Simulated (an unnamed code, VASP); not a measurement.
How long does r²SCAN take for InAlSb2?

The system is a crystal of composition InAlSb2. A relaxation of cell and atoms at the r²SCAN level (4 atoms, 6×6×4 k mesh) needed 85 s in the unnamed code, on 1 thread of an AMD EPYC 7R43 (Zen 3).

Starting cell: 4 atoms, space group P3m1, edges of 3.929, 3.929 and 6.366 Å, angles of 90°, 90° and 120°, 21.28 Å³ per atom. Relaxation of cell and atoms, run with the unnamed code. Settings: plane waves to 500 eV with PAW; a 6×6×4 k mesh; no spin polarisation. r²SCAN took 85 s on 1 thread of an AMD EPYC 7R43 (Zen 3). Result: relaxed volume 32.21 Å³/atom, gap 0.86 eV.

Starting cell: 4 atoms, space group P3m1, edges of 4.522, 4.522 and 7.456 Å, angles of 90°, 90° and 120°, 33.02 Å³ per atom. Relaxation of cell and atoms, run with VASP 6.6.1. Settings: plane waves to 500 eV with PAW (Al, In_d, Sb); a 12×12×6 k mesh; no spin polarisation; PBE. Result: relaxed volume 33.20 Å³/atom, gap 0.18 eV.

The r²SCAN run was launched with:
    dft run input.yaml --threads 1 --pin off --max-ram 2560MiB --backend cpu --events-out ev --progress --plain --runs-dir out

Times are wall-clock times, each measured once on a shared host, where other jobs can slow it. The times of the unnamed code are those of a development build of December 2026. Gaps are read on the k mesh, which can miss the band edges. The results hold for the settings shown, and need not be converged.
